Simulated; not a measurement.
# The cost of calculations on AlBH3SF

AlBH3SF (SMILES [BH2][Al]([F])[SH]) has 7 atoms, and is taken here as neutral and with spin multiplicity 1. A geometry optimisation at the CAM-B3LYP-D4/def2-SVP level (79 basis functions) finished in 20 s, on 2 threads of an Arm Neoverse V2. Every run below took under a minute.

Neighbour distances at the start include: Al–S 2.21 Å, Al–F 1.66 Å, Al–B 2.06 Å, S–H 1.33 Å. Geometry optimisations, run with an electronic-structure code.
- CAM-B3LYP-D4 (def2-SVP, 79 functions): 20 s on 2 threads of an Arm Neoverse V2; energy −766.86257 hartree, dipole 0.93 D
- PBE0 (STO-3G, 31 functions): 17 s on 1 thread of an Arm Neoverse V1; energy −757.69595 hartree, dipole 0.83 D

No cost ratio is given, since the runs differ in hardware and settings.

The CAM-B3LYP-D4/def2-SVP run was launched with `dft run input.yaml --threads 2 --pin off --max-ram 3072MiB --backend cpu --events-out ev --progress --plain --runs-dir out`.

Each time is the wall time of a single run on a host shared with other jobs, which makes it rough. The program was a development build of December 2026, and later builds may differ in speed. Unless noted, its times include a search for a lower state from other starts. Results belong to these settings; their convergence is not shown here.
